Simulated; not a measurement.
How long does r²SCAN take for Zr3Ag?

The system is a crystal of composition Zr3Ag. A run at the r²SCAN level (4 atoms, 12×12×4 k mesh) took 8.0 s, on 1 thread of an AMD EPYC 9R45 (Zen 5). Every run below took under a minute.

Cell: 4 atoms, space group P4/mmm, edges of 3.209, 3.209 and 8.463 Å, angles of 90°, 21.79 Å³ per atom. Single points with forces and stress, computed with an electronic-structure code. Settings: a 12×12×4 k mesh; no spin polarisation. Each run used 1 thread of an AMD EPYC 9R45 (Zen 5).

Method  Basis        Gap (eV)  Pressure (GPa)  Largest force (eV/Å)  Wall time  Notes
PBE     PAW, 420 eV  none      0.0             0.000                 20 s       also bands on a path, DOS, Bader charges, populations and fields on a grid
r²SCAN  PAW, 500 eV  none      −0.5            0.121                 8.0 s

No ratio is drawn from the two times, since the runs differ in settings.

The r²SCAN run was launched with:
    dft run input.yaml --threads 1 --pin off --max-ram 2560MiB --backend cpu --events-out ev --progress --plain --runs-dir out

Each time is the wall time of a single run on a shared host, where other jobs can slow it. The times of the program are those of a development build of December 2026. The results hold for the settings shown, and need not be converged.
